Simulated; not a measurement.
# CuSi2NH6: results and run times by method

CuSi2NH6 has 10 atoms, and is taken here as neutral and with spin multiplicity 3, which need not be its ground state. A run at the r²SCAN-D4/def2-SVP level (111 basis functions) needed 6.6 s, on 2 threads of an Intel Xeon Platinum 8488C (Sapphire Rapids). Every run below took under a minute.

Neighbour distances include: Cu–Si 2.28 Å, Si–Si 2.36 Å, Si–N 1.75 Å, Cu–H 1.59 Å. Single points, run with an electronic-structure code. Settings: unrestricted. Hardware for each run: 2 threads of an Intel Xeon Platinum 8488C (Sapphire Rapids).

| Method | Basis | Energy (hartree) | Wall time | Notes |
| --- | --- | --- | --- | --- |
| r²SCAN-D4 | def2-SVP (111 functions) | −2277.22573 | 6.6 s | no search from other starts |
| HF | STO-3G (47 functions) | −2248.90784 | 15 s |  |

No cost ratio is given, since the runs differ in settings. ⟨S²⟩ of the unrestricted determinant reaches 2.54, against 2.00 for a pure spin state.

The r²SCAN-D4/def2-SVP run was launched with `dft run input.yaml --threads 2 --pin off --max-ram 5220MiB --events-out events.jsonl --progress --plain --runs-dir runs`.

Each time is the wall time of a single run on a host shared with other jobs, which makes it rough. The program was a development build of December 2026, and later builds may differ in speed. Unless noted, its times include a search for a lower state from other starts. Results belong to these settings; their convergence is not shown here.
